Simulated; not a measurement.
# CH3FMg: results and run times by method

CH3FMg has 6 atoms, and is taken here as neutral and with spin multiplicity 3, which need not be its ground state. A run at the PBE0-D4/def2-TZVP level (112 basis functions) finished in 1.1 s, on 4 threads of an Arm Neoverse V1. Every run below took under ten seconds.

Neighbour distances: Mg–F 1.78 Å, Mg–C 2.08 Å, C–H 1.10 Å. Single points, run with an electronic-structure code. Settings: def2-TZVP (112 functions); unrestricted; no search from other starts. Each one ran with 4 threads of an Arm Neoverse V1.
- PBE-D4 (started from an earlier run): 1.1 s; energy −339.51129 hartree
- r²SCAN-D4 (started from an earlier run): 2.3 s; energy −339.69468 hartree
- PBE0-D4: 1.1 s; energy −339.53048 hartree

No ratio to PBE-D4 is drawn for r²SCAN-D4 or PBE0-D4, because of different settings or a start from an earlier run.

The PBE0-D4 run was launched with `dft run in.yaml --threads 4 --pin off --events-out ev --progress --plain --max-ram 3916MiB`.

Each time is the wall time of a single run on a shared host, where other jobs can slow it. The times of the program are those of a development build of December 2026. Results belong to these settings; their convergence is not shown here.
